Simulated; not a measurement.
# The cost of calculations on C2H6AlGa

C2H6AlGa has 10 atoms, and is taken here with a charge of +1 and with spin multiplicity 2. A run at the CAM-B3LYP/x2c-TZVPPall level (236 basis functions) finished in 23 s, on 4 threads of an Arm Neoverse V1. Every run below took under a minute.

Neighbour distances include: Ga–Al 2.65 Å, Ga–C 2.00 Å, Al–C 1.96 Å, Ga–H 1.56 Å. Single point with forces, computed with an electronic-structure code. Settings: x2c-TZVPPall (236 functions); unrestricted; density fitting. CAM-B3LYP took 23 s on 4 threads of an Arm Neoverse V1. Result: energy −2266.36087 hartree.

Another geometry was used too. Neighbour distances include: Ga–Al 2.76 Å, Ga–C 1.96 to 2.17 Å, Al–C 1.87 to 2.03 Å, Ga–H 1.63 Å. The geometry need not be a minimum. Single point with forces, run with an electronic-structure code. Settings: pcseg-2 (221 functions); unrestricted. revPBE0 took 10 s on 4 threads of an Arm Neoverse V1. Result: energy −2246.58989 hartree.

The CAM-B3LYP/x2c-TZVPPall run was launched with `dft run in.yaml --threads 4 --pin off --events-out ev --progress --plain --max-ram 10444MiB`.

Times are wall-clock times, each measured once on a shared host, where other jobs can slow it. The program was a development build of December 2026, and later builds may differ in speed. Unless noted, its times include a search for a lower state from other starts. Results belong to these settings; their convergence is not shown here.
